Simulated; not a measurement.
# Timings for In15P17: PBE, HSE06 and more

The system is a supercell of composition In15P17. A run at the HSE06 level (32 atoms, 1×1×1 shifted k mesh) needed 61 s, on 8 threads of an Arm Neoverse V1, building on an earlier run. Every run below took under five minutes.

Cell: 32 atoms, edges of 10.233 Å, angles of 109.5°, 25.78 Å³ per atom. Single points with forces, computed with an electronic-structure code. Settings: a 1×1×1 shifted k mesh; no spin polarisation. Hardware for each run: 8 threads of an Arm Neoverse V1.

| Method | Basis | Gap (eV) | Largest force (eV/Å) | Wall time | Notes |
| --- | --- | --- | --- | --- | --- |
| PBE | PAW (an earlier set), 550 eV | 0.94 | 0.042 | 7.2 s |  |
| r²SCAN | PAW (an earlier set), 500 eV | 1.05 | 0.090 | 8.8 s |  |
| HSE06 | PAW (an earlier set), 420 eV | – | 0.078 | 61 s | started from an earlier run; also populations and analysis of states |

No ratio to PBE is drawn for r²SCAN or HSE06, since the runs differ in settings. At one k point in this cell, the results of HSE06 may be off.

The HSE06 run was launched with `dft run input.yaml --threads 8 --pin off --max-ram 18841MiB --backend cpu --events-out ev --progress --plain --runs-dir out`.

Each time is the wall time of a single run on a host shared with other jobs, which makes it rough. The times of the program are those of a development build of December 2026. Gaps lie between the cell's highest filled and lowest empty level on the k mesh. The 1×1×1 mesh is coarse, and a denser one would cost more. The results hold for the settings shown, and need not be converged.
